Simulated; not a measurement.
# What PBE and CCSD(T) cost for CH5BF3N

CH5BF3N has 11 atoms, and is taken here as neutral and with spin multiplicity 1. A run at the CCSD(T)/def2-TZVPP level (256 basis functions) needed 2.4 min, on 8 threads of an Arm Neoverse V2. Every run below took under five minutes.

Neighbour distances include: B–F 1.33 Å, C–N 1.46 Å, B–N 1.51 Å, F–H 1.09 Å. No bond of normal length joins CH4BF2N and HF, which come within 1.37 Å. The geometry comes from a search for a transition state. Single points, computed with an electronic-structure code. Hardware for each run: 8 threads of an Arm Neoverse V2.

| Method | Basis | Energy (hartree) | Correlation energy (hartree) | HOMO–LUMO gap (eV) | Wall time | Notes |
| --- | --- | --- | --- | --- | --- | --- |
| LDA | def2-TZVPP (256 functions) | −417.58385 | – | – | 0.70 s |  |
| PBE-D4 | def2-TZVPP (256 functions) | −420.14259 | – | – | 1.1 s |  |
| B97M-V | def2-TZVPP (256 functions) | −420.47158 | – | – | 4.4 s |  |
| r²SCAN-D4 | def2-TZVPP (256 functions) | −420.39257 | – | – | 2.2 s |  |
| HF | STO-3G (35 functions) | −412.64548 | – | – | 0.10 s |  |
| B3LYP-D4 | def2-TZVPP (256 functions) | −420.60158 | – | – | 1.4 s |  |
| PBE0-D4 | def2-TZVPP (256 functions) | −420.15515 | – | 9.31 | 1.5 s |  |
| ωB97M-V | def2-TZVPP (256 functions) | −420.45544 | – | – | 4.0 s |  |
| PBE-QIDH | def2-TZVPP (256 functions) | −420.10246 | – | – | 3.0 s | 6 frozen orbitals |
| MP2 | def2-QZVPP (492 functions) | −419.94272 | −1.37267 | – | 12 s | 6 frozen orbitals |
| RPA@PBE | def2-TZVPP (256 functions) | −420.42472 | −1.94462 | – | 3.2 s | 6 frozen orbitals |
| CCSD(T) | def2-TZVPP (256 functions) | −419.87942 | −1.32806 | – | 2.4 min | 6 frozen orbitals |

On like hardware and at like settings, PBE-QIDH/def2-TZVPP took about 2.7 times as long as PBE-D4/def2-TZVPP, RPA@PBE/def2-TZVPP about 2.9 times and CCSD(T)/def2-TZVPP about 130 times. No ratio to PBE-D4/def2-TZVPP is drawn for MP2/def2-QZVPP, since the runs differ in settings.

The CCSD(T)/def2-TZVPP run was launched with `dft run in.yaml --threads 8 --pin off --events-out ev --progress --plain --max-ram 19148MiB`.

Times are wall-clock times, each measured once on a shared host, where other jobs can slow it. The program was a development build of December 2026, and later builds may differ in speed. Unless noted, its times include a search for a lower state from other starts. The results hold for the settings shown, and need not be converged.
